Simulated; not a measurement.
# C4H16NNbO4Si: results and run times by method

C4H16NNbO4Si has 27 atoms, and is taken here as neutral and with spin multiplicity 1. A run at the CCSD(T)/def2-TZVP level (438 basis functions) finished in 96 s, on one NVIDIA H100 GPU and 4 threads of an AMD EPYC 7R13 (Zen 3).

Neighbour distances include: Nb–Si 3.35 Å, Nb–O 1.89 to 1.92 Å, Nb–N 1.99 Å, Si–N 1.74 Å. Single points, computed with an electronic-structure code. Settings: core potential. Each run used one NVIDIA H100 GPU and 4 threads of an AMD EPYC 7R13 (Zen 3).

| Method | Basis | Energy (hartree) | Dipole (D) | Wall time | Notes |
| --- | --- | --- | --- | --- | --- |
| LDA | def2-TZVPP | −859.24170 | 1.52 | 6.0 s | also forces |
| PBE-D4 | def2-TZVPP | −863.90585 | 1.45 | 6.9 s | also forces |
| B97M-V | def2-TZVPP | −864.46105 | 1.41 | 6.9 s | also forces |
| r²SCAN-D4 | def2-TZVPP | −864.36171 | 1.44 | 5.0 s | also forces |
| B3LYP-D4 | def2-TZVPP | −864.71210 | 1.44 | 7.4 s | also forces |
| PBE0-D4 | def2-TZVPP | −863.90880 | 1.43 | 4.5 s | also forces |
| ωB97M-V | def2-TZVPP | −864.28702 | 1.41 | 8.2 s | also forces |
| B2PLYP | def2-TZVPP | −864.02229 | – | 8.2 s |  |
| MP2 | def2-TZVPP | −862.87916 | – | 11 s |  |
| CCSD(T) | def2-TZVP (438 functions) | −862.92336 | – | 96 s |  |

No ratio to PBE-D4/def2-TZVPP is drawn for the higher levels, because of different settings or a GPU on a shared host.

Times are wall-clock times, each measured once on a shared host, where other jobs can slow it. Other jobs may have used the GPU too. The program was a development build of December 2026, and later builds may differ in speed. Unless noted, its times include a search for a lower state from other starts. The results hold for the settings shown, and need not be converged.
